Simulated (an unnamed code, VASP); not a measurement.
# GaAs at 3 levels of theory: results, times and hardware

The system is a periodic cell of composition GaAs. A run at the HSE06 level (2 atoms, 10×10×10 k mesh) needed 43 s in the unnamed code, on 8 threads of an Intel Xeon Platinum 8259CL (Cascade Lake).

Cell: 2 atoms, edges of 3.992, 3.992 and 4.007 Å, angles of 59.9°, 59.9° and 60.2°, 22.58 Å³ per atom. Single points with field gradients, computed with the unnamed code. Settings: no spin polarisation.

| Method | Basis | k mesh | Gap (eV) | Wall time | Hardware |
| --- | --- | --- | --- | --- | --- |
| PBE | PAW, 650 eV | 14×14×14 | 0.49 | 16 s | 4 threads, Arm Neoverse N1 |
| r²SCAN | PAW, 650 eV | 14×14×14 | 0.99 | 27 s | 4 threads, Arm Neoverse N1 |
| HSE06 | PAW, 600 eV | 10×10×10 | 1.38 | 43 s | 8 threads, Intel Xeon Platinum 8259CL (Cascade Lake) |

With matching settings and hardware, r²SCAN took about 1.7 times as long as PBE. No ratio to PBE is drawn for HSE06, since the runs differ in hardware and settings. The gap is 0.50 eV wider with r²SCAN than with PBE.

The cell is the same as above. Single points with forces and stress, run with VASP 6.6.1. Settings: no spin polarisation. Hardware for each run: 1 MPI rank on an Intel Xeon Platinum 8488C (Sapphire Rapids).

| Method | Basis | k mesh | Gap (eV) | Pressure (GPa) | Notes |
| --- | --- | --- | --- | --- | --- |
| PBE | PAW (As, Ga_d), 600 eV | 8×8×8 | 0.49 | 3.5 | also field gradients |
| r²SCAN | PAW (As, Ga_d), 600 eV | 12×12×12 | 0.97 | 0.6 | also field gradients |
| HSE06 | PAW (As, Ga_d), 520 eV | 6×6×6 | 1.41 | 1.0 |  |

The HSE06 (unnamed code) run was launched with `dft run input.yaml --threads 8 --pin off --max-ram 24576MiB --backend cpu --events-out ev --progress --plain --runs-dir out`.

Each time is the wall time of a single run on a host shared with other jobs, which makes it rough. The unnamed code was a development build of December 2026, and later builds may differ in speed. Gaps are read on the k mesh, which can miss the band edges. The results hold for the settings shown, and need not be converged.
